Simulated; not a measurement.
# What PBE and HSE06 cost for CsPbCl3

The system is a periodic cell of composition CsPbCl3. A run at the HSE06 level (10 atoms, 4×2×2 k mesh) finished in 1.7 min, on one NVIDIA H100 GPU and 2 threads of an AMD EPYC 7R13 (Zen 3). Every run below took under five minutes.

Cell: 10 atoms, edges of 5.760, 7.867 and 7.867 Å, angles of 90°, 35.65 Å³ per atom. Single points with forces, stress and bands on a path, run with an electronic-structure code. Settings: no spin polarisation.

| Method | Basis | k mesh | Gap (eV) | Pressure (GPa) | Largest force (eV/Å) | Wall time | Hardware | Notes |
| --- | --- | --- | --- | --- | --- | --- | --- | --- |
| PBE | PAW, 420 eV | 4×4×4 | 2.27 | 0.8 | 0.027 | 49 s | 2 threads, AMD EPYC 7R13 (Zen 3) |  |
| r²SCAN | PAW, 500 eV | 4×4×4 | 2.66 | 0.0 | 0.001 | 36 s | 2 threads, AMD EPYC 7R13 (Zen 3) | also fields on a grid |
| HSE06 | PAW, 420 eV | 4×2×2 | 3.01 | 0.4 | 0.020 | 1.7 min | 1 × NVIDIA H100 + 2 threads, AMD EPYC 7R13 (Zen 3) |  |
| PBE0 | PAW, 420 eV | 4×2×2 | 3.67 | 0.4 | 0.021 | 74 s | 1 × NVIDIA H100 + 2 threads, AMD EPYC 7R13 (Zen 3) |  |
| dielectric-dependent PBE hybrid | PAW, 420 eV | 4×2×2 | 3.78 | 0.3 | 0.020 | 94 s | 1 × NVIDIA H100 + 2 threads, AMD EPYC 7R13 (Zen 3) |  |

No ratio to PBE is drawn for the higher levels, since the runs differ in hardware or settings. A busy host probably lengthened several of these runs.

Starting cell: 10 atoms, edges of 5.808, 7.963 and 7.963 Å, angles of 90°, 36.83 Å³ per atom. Relaxations of cell and atoms, computed with an electronic-structure code. Settings: a 4×4×4 k mesh; no spin polarisation. Each run used 2 threads of an AMD EPYC 7R13 (Zen 3).

| Method | Basis | Relaxed volume (Å³/atom) | Gap (eV) | Wall time |
| --- | --- | --- | --- | --- |
| PBEsol | PAW, 420 eV | 34.46 | 2.09 | 2.8 min |
| r²SCAN | PAW, 500 eV | 35.65 | 2.66 | 2.1 min |

No cost ratio is given, since the runs differ in settings. A busy host probably lengthened the runs of PBEsol and r²SCAN.

The r²SCAN (relaxation) run was launched with `dft run input.yaml --threads 2 --pin off --max-ram 20275MiB --backend cpu --events-out ev --progress --plain --runs-dir out`.

Times are wall-clock times, each measured once on a host shared with other jobs, which makes it rough. Other jobs may have used the GPU too. The times of the program are those of a development build of December 2026. Gaps are read on the k mesh, which can miss the band edges. Results belong to these settings; their convergence is not shown here.
